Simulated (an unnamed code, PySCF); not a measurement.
# What r²SCAN cost for C4H7FS

C4H7FS (SMILES CC(C=S)CF) has 13 atoms, and is taken here as neutral and with spin multiplicity 1.

Neighbour distances: C–S 1.61 Å, C–F 1.37 Å, C–C 1.49 to 1.54 Å, C–H 1.09 to 1.10 Å. Single points, computed with the unnamed code. Each one ran with 2 threads of an Arm Neoverse V2.
- r²SCAN-D4 (def2-SVP, 123 functions; no search from other starts): 2.1 s; energy −654.16055 hartree
- HF (STO-3G, 41 functions): 0.18 s; energy −644.86076 hartree

No cost ratio is given, since the runs differ in settings.

Neighbour distances: C–S 1.61 Å, C–F 1.37 Å, C–C 1.49 to 1.54 Å, C–H 1.09 to 1.10 Å. NMR calculation, computed with PySCF 2.14.0 (with in-house routines). Settings: 6-311G** (158 functions); density fitting; continuum solvent, chloroform; B97-2. Result: mean C shielding 81.9 ppm, mean H shielding 27.88 ppm, HOMO–LUMO gap 4.15 eV.

The r²SCAN-D4/def2-SVP run was launched with `dft run input.yaml --threads 2 --pin off --max-ram 4350MiB --events-out events.jsonl --progress --plain --runs-dir runs`.

Each time is the wall time of a single run on a host shared with other jobs, which makes it rough. The unnamed code was a development build of December 2026, and later builds may differ in speed. Unless noted, its times include a search for a lower state from other starts. The results hold for the settings shown, and need not be converged.
